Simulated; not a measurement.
# Si27C26Sb at 3 levels of theory: results, times and hardware

The system is a supercell of composition Si27C26Sb with a charge of +1 per cell. A run at the HSE06 level (54 atoms, 1×1×1 shifted k mesh) needed 8.8 s, on one NVIDIA H100 GPU and 2 threads of an AMD EPYC 7R13 (Zen 3), building on an earlier run.

Cell: 54 atoms, edges of 9.291 Å, angles of 60°, 10.50 Å³ per atom. Single points with forces, run with an electronic-structure code. Settings: no spin polarisation. Each one ran with one NVIDIA H100 GPU and 2 threads of an AMD EPYC 7R13 (Zen 3).

| Method | Basis | k mesh | Gap (eV) | Largest force (eV/Å) | Wall time | Notes |
| --- | --- | --- | --- | --- | --- | --- |
| PBE | PAW (an earlier set), 420 eV | 2×2×2 shifted | 1.15 | 0.023 | 4.1 s | started from an earlier run; also populations and analysis of states |
| r²SCAN | PAW (an earlier set), 500 eV | 2×2×2 shifted | 1.47 | 0.365 | 3.8 s |  |
| HSE06 | PAW (an earlier set), 420 eV | 1×1×1 shifted | – | 0.492 | 8.8 s | started from an earlier run; also populations and analysis of states |

No ratio to PBE is drawn for r²SCAN or HSE06, since the runs differ in settings. At one k point in this cell, the results of HSE06 may be off.

Each time is the wall time of a single run on a host shared with other jobs, which makes it rough. Other jobs may have used the GPU too. The program was a development build of December 2026, and later builds may differ in speed. Gaps lie between the cell's highest filled and lowest empty level on the k mesh. The 1×1×1 mesh is coarse, and a denser one would cost more. Results belong to these settings; their convergence is not shown here.
